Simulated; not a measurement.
# The cost of calculations on CHAlBF

CHAlBF (SMILES B=[C-][Al+][F]) has 5 atoms, and is taken here as neutral and with spin multiplicity 1. A run at the r²SCAN-D4/def2-SVP level (65 basis functions) finished in 6.3 s, on 1 thread of an AMD EPYC (Zen 3). Every run below took under ten seconds.

Neighbour distances: Al–F 1.66 Å, Al–C 1.83 Å, B–C 1.36 Å, B–H 1.15 Å. Single points, computed with an electronic-structure code. Each one ran with 1 thread of an AMD EPYC (Zen 3).

| Method | Basis | Energy (hartree) | Wall time | Notes |
| --- | --- | --- | --- | --- |
| r²SCAN-D4 | def2-SVP (65 functions) | −405.46804 | 6.3 s | no search from other starts |
| HF | STO-3G (25 functions) | −399.25899 | 0.78 s |  |

No cost ratio is given, since the runs differ in settings. A busy host probably lengthened the run of r²SCAN-D4/def2-SVP.

The r²SCAN-D4/def2-SVP run was launched with `dft run input.yaml --threads 1 --pin off --max-ram 2610MiB --events-out events.jsonl --progress --plain --runs-dir runs`.

Times are wall-clock times, each measured once on a shared host, where other jobs can slow it. The times of the program are those of a development build of December 2026. Unless noted, its times include a search for a lower state from other starts. The results hold for the settings shown, and need not be converged.
